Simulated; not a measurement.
# CH5B2 at 2 levels of theory: results, times and hardware

CH5B2 (SMILES B.[BH][CH]) has 8 atoms, and is taken here as neutral and with spin multiplicity 2. A run at the r²SCAN-D4/def2-SVP level (67 basis functions) took 3.9 s, on 2 threads of an AMD EPYC (Zen 3). Every run below took under ten seconds.

Neighbour distances: B–C 1.35 Å, C–H 1.06 Å, B–H 1.14 to 1.17 Å. No bond of normal length joins CH2B and BH3, which come within 3.08 Å. Single points, run with an electronic-structure code. Settings: unrestricted. Hardware for each run: 2 threads of an AMD EPYC (Zen 3).

| Method | Basis | Energy (hartree) | Wall time | Notes |
| --- | --- | --- | --- | --- |
| r²SCAN-D4 | def2-SVP (67 functions) | −90.47503 | 3.9 s | no search from other starts |
| HF | STO-3G (20 functions) | −88.84840 | 0.74 s |  |

No cost ratio is given, since the runs differ in settings. ⟨S²⟩ of the unrestricted determinant reaches 0.93, against 0.75 for a pure spin state.

The r²SCAN-D4/def2-SVP run was launched with `dft run input.yaml --threads 2 --pin off --max-ram 4350MiB --events-out events.jsonl --progress --plain --runs-dir runs`.

Each time is the wall time of a single run on a shared host, where other jobs can slow it. The times of the program are those of a development build of December 2026. Unless noted, its times include a search for a lower state from other starts. Results belong to these settings; their convergence is not shown here.
